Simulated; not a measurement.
Timings for ZnH2S2: PBE, CCSD(T) and more

ZnH2S2 has 5 atoms, and is taken here as neutral and with spin multiplicity 1. A run at the CCSD(T)/def2-TZVPP level (176 basis functions) finished in 42 s, on 2 threads of an Arm Neoverse V2. Every run below took under a minute.

Neighbour distances: Zn–S 2.18 to 2.82 Å, S–S 2.09 Å, Zn–H 1.53 Å, S–H 1.35 Å. Single points, computed with an electronic-structure code. Settings: def2-TZVPP (176 functions). Each run used 2 threads of an Arm Neoverse V2.

Method     Energy (hartree)  Correlation energy (hartree)  HOMO–LUMO gap (eV)  Wall time  Notes
PBE-D4     −2576.42659       –                             –                   1.9 s
r²SCAN-D4  −2576.96322       –                             –                   4.9 s
B3LYP-D4   −2577.12358       –                             –                   3.1 s
PBE0-D4    −2576.50642       –                             5.77                3.2 s
ωB97M-V    −2576.88549       –                             –                   10 s
CCSD(T)    −2574.95488       −0.88460                      –                   42 s       19 frozen orbitals

With matching settings and hardware, r²SCAN-D4 took about 2.7 times as long as PBE-D4, ωB97M-V about 5.4 times and CCSD(T) about 23 times.

The CCSD(T) run was launched with:
    dft run in.yaml --threads 2 --pin off --events-out ev --progress --plain --max-ram 4352MiB

Times are wall-clock times, each measured once on a host shared with other jobs, which makes it rough. The times of the program are those of a development build of December 2026. Unless noted, its times include a search for a lower state from other starts. The results hold for the settings shown, and need not be converged.
